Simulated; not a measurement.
# Timings for C5H10O: LDA, CCSD(T) and more

C5H10O (SMILES CC(C)=C(C)O) has 16 atoms, and is taken here as neutral and with spin multiplicity 1. A run at the CCSD(T)/def2-TZVPP level (326 basis functions) needed 17 s, on one NVIDIA H100 GPU and 2 threads of an AMD EPYC 7R13 (Zen 3). Every run below took under a minute.

Neighbour distances: C–O 1.37 Å, C–C 1.34 to 1.50 Å, O–H 0.96 Å, C–H 1.09 to 1.10 Å. Single points, computed with an electronic-structure code. Hardware for each run: one NVIDIA H100 GPU and 2 threads of an AMD EPYC 7R13 (Zen 3).

| Method | Basis | Energy (hartree) | Correlation energy (hartree) | HOMO–LUMO gap (eV) | Dipole (D) | Wall time | Notes |
| --- | --- | --- | --- | --- | --- | --- | --- |
| LDA | def2-TZVPP (326 functions) | −269.47838 | – | 4.83 | – | 8.0 s |  |
| BLYP-D4 | def2-TZVPP (326 functions) | −271.77135 | – | 4.74 | – | 8.0 s |  |
| B97M-V | def2-TZVPP (326 functions) | −271.85497 | – | 5.29 | – | 12 s |  |
| r²SCAN-D4 | def2-TZVPP (326 functions) | −271.71257 | – | 5.42 | 1.05 | 8.0 s | also forces |
| HSE06-D4 | def2-TZVPP (326 functions) | −271.54016 | – | 6.10 | – | 7.0 s |  |
| LC-ωPBE | def2-TZVPP (326 functions) | −271.70106 | – | 11.60 | – | 6.0 s |  |
| PBE0-D4 | def2-TZVPP (326 functions) | −271.55655 | – | 6.87 | – | 9.0 s |  |
| B2PLYP | def2-TZVPP (326 functions) | −271.63213 | – | – | – | 6.5 s | 6 frozen orbitals |
| MP2 | def2-QZVPP (642 functions) | −271.29451 | −1.16897 | – | – | 9.5 s | 6 frozen orbitals |
| RPA@PBE | def2-TZVPP (326 functions) | −271.84290 | −1.79027 | – | – | 11 s | 6 frozen orbitals |
| CCSD(T) | def2-TZVPP (326 functions) | −271.30515 | −1.19216 | – | – | 17 s | 6 frozen orbitals |

No ratio to LDA/def2-TZVPP is drawn for the higher levels, because of different settings or a GPU on a shared host.

The CCSD(T)/def2-TZVPP run was launched with `dft run in.yaml --threads 2 --pin off --events-out ev --progress --plain --max-ram 32768MiB --backend cuda --devices 0, --max-vram 18GiB`.

Times are wall-clock times, each measured once on a shared host, where other jobs can slow it. Other jobs may have used the GPU too. The program was a development build of December 2026, and later builds may differ in speed. Unless noted, its times include a search for a lower state from other starts. Results belong to these settings; their convergence is not shown here.
